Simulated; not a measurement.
# BNH3BrF2 at 12 levels of theory: results, times and hardware

BNH3BrF2 has 8 atoms, and is taken here as neutral and with spin multiplicity 1. A run at the CCSD(T)/def2-TZVPP level (214 basis functions) took 41 s, on 8 threads of an Intel Xeon Platinum 8488C (Sapphire Rapids). Every run below took under a minute.

Neighbour distances: B–F 1.32 Å, B–N 1.41 Å, Br–H 1.44 Å, N–H 1.01 Å. No bond of normal length joins BNH2F2 and HBr, which come within 2.07 Å. The geometry need not be a minimum. Single points, run with an electronic-structure code. Each run used 8 threads of an Intel Xeon Platinum 8488C (Sapphire Rapids).

| Method | Basis | Energy (hartree) | Correlation energy (hartree) | HOMO–LUMO gap (eV) | Wall time | Notes |
| --- | --- | --- | --- | --- | --- | --- |
| LDA | def2-TZVPP (214 functions) | −2849.98705 | – | – | 0.45 s |  |
| PBE-D4 | def2-TZVPP (214 functions) | −2854.87054 | – | – | 0.70 s |  |
| B97M-V | def2-TZVPP (214 functions) | −2855.02002 | – | – | 1.8 s |  |
| r²SCAN-D4 | def2-TZVPP (214 functions) | −2855.41057 | – | – | 1.1 s |  |
| HF | STO-3G (41 functions) | −2820.73875 | – | – | 0.10 s |  |
| B3LYP-D4 | def2-TZVPP (214 functions) | −2855.59808 | – | – | 0.90 s |  |
| PBE0-D4 | def2-TZVPP (214 functions) | −2854.96880 | – | 8.50 | 1.0 s |  |
| ωB97M-V | def2-TZVPP (214 functions) | −2855.32745 | – | – | 2.0 s |  |
| PBE-QIDH | def2-TZVPP (214 functions) | −2854.62532 | – | – | 1.7 s | 13 frozen orbitals |
| MP2 | def2-QZVPP (407 functions) | −2854.03280 | −1.48527 | – | 7.0 s | 13 frozen orbitals |
| RPA@PBE | def2-TZVPP (214 functions) | −2854.09062 | −1.66484 | – | 1.6 s | 13 frozen orbitals |
| CCSD(T) | def2-TZVPP (214 functions) | −2853.63554 | −1.15025 | – | 41 s | 13 frozen orbitals |

With matching settings and hardware, PBE-QIDH/def2-TZVPP took about as long as B97M-V/def2-TZVPP, RPA@PBE/def2-TZVPP about as long and CCSD(T)/def2-TZVPP about 23 times as long. No ratio to B97M-V/def2-TZVPP is drawn for B3LYP-D4/def2-TZVPP or MP2/def2-QZVPP, because of different settings or a very short run.

The CCSD(T)/def2-TZVPP run was launched with `dft run in.yaml --threads 8 --pin off --events-out ev --progress --plain --max-ram 19148MiB`.

Times are wall-clock times, each measured once on a shared host, where other jobs can slow it. The times of the program are those of a development build of December 2026. Unless noted, its times include a search for a lower state from other starts. The results hold for the settings shown, and need not be converged.
